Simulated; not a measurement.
# What HF and r²SCAN cost for CHNSi2

CHNSi2 (SMILES N=[Si]=C=[Si]) has 5 atoms, and is taken here as neutral and with spin multiplicity 1. A run at the r²SCAN-D4/def2-SVP level (69 basis functions) needed 0.78 s, on 1 thread of an Intel Xeon 6975P-C (Granite Rapids). Every run below took under ten seconds.

Neighbour distances: Si–N 1.62 Å, Si–C 1.73 to 1.74 Å, N–H 1.01 Å. Single points, run with an electronic-structure code. Each one ran with 1 thread of an Intel Xeon 6975P-C (Granite Rapids).

| Method | Basis | Energy (hartree) | HOMO–LUMO gap (eV) | Wall time | Notes |
| --- | --- | --- | --- | --- | --- |
| r²SCAN-D4 | def2-SVP (69 functions) | −671.94523 | 2.97 | 0.78 s | no search from other starts |
| HF | STO-3G (29 functions) | −662.62463 | – | 0.12 s |  |

No ratio is drawn from the two times, since the runs differ in settings.

The r²SCAN-D4/def2-SVP run was launched with `dft run input.yaml --threads 1 --pin off --max-ram 2610MiB --events-out events.jsonl --progress --plain --runs-dir runs`.

Each time is the wall time of a single run on a host shared with other jobs, which makes it rough. The times of the program are those of a development build of December 2026. Unless noted, its times include a search for a lower state from other starts. The results hold for the settings shown, and need not be converged.
